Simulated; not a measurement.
# C4H11NbS3: results and run times by method

C4H11NbS3 has 19 atoms, and is taken here as neutral and with spin multiplicity 1. A run at the RPA@PBE/def2-TZVP level (341 basis functions) needed 6.5 s, on one NVIDIA H100 GPU and 2 threads of an AMD EPYC 7R13 (Zen 3), building on an earlier run. Every run below took under ten seconds.

Neighbour distances include: Nb–S 2.36 to 2.37 Å, Nb–C 1.90 Å, C–S 1.84 to 1.85 Å, Nb–H 2.22 Å. Single points, run with an electronic-structure code. Settings: def2-TZVP (341 functions); no search from other starts; core potential; started from an earlier run. Hardware for each run: one NVIDIA H100 GPU and 2 threads of an AMD EPYC 7R13 (Zen 3).

| Method | Energy (hartree) | Correlation energy (hartree) | HOMO–LUMO gap (eV) | Dipole (D) | Wall time | Notes |
| --- | --- | --- | --- | --- | --- | --- |
| PBE-D4 | −1410.10356 | – | 2.86 | – | 4.4 s |  |
| r²SCAN-D4 | −1410.65031 | – | 3.12 | – | 4.7 s |  |
| HF | −1406.97071 | – | 10.34 | – | 4.2 s |  |
| HSE06-D4 | −1410.13989 | – | 3.91 | – | 5.5 s |  |
| PBE0-D4 | −1410.17309 | – | 4.67 | 1.94 | 7.0 s | also forces |
| PBE-QIDH | −1409.78450 | – | – | – | 6.5 s | 19 frozen orbitals |
| MP2 | −1408.61070 | −1.63998 | – | – | 4.8 s | 19 frozen orbitals |
| RPA@PBE | −1409.46495 | −2.61103 | – | – | 6.5 s | 19 frozen orbitals |

No ratio to PBE-D4 is drawn for the higher levels, because of different settings or a start from an earlier run.

The RPA@PBE run was launched with `dft run in.yaml --threads 2 --pin off --events-out ev --progress --plain --max-ram 32768MiB --backend cuda --devices 0, --max-vram 18GiB`.

Times are wall-clock times, each measured once on a shared host, where other jobs can slow it. Other jobs may have used the GPU too. The times of the program are those of a development build of December 2026. Results belong to these settings; their convergence is not shown here.
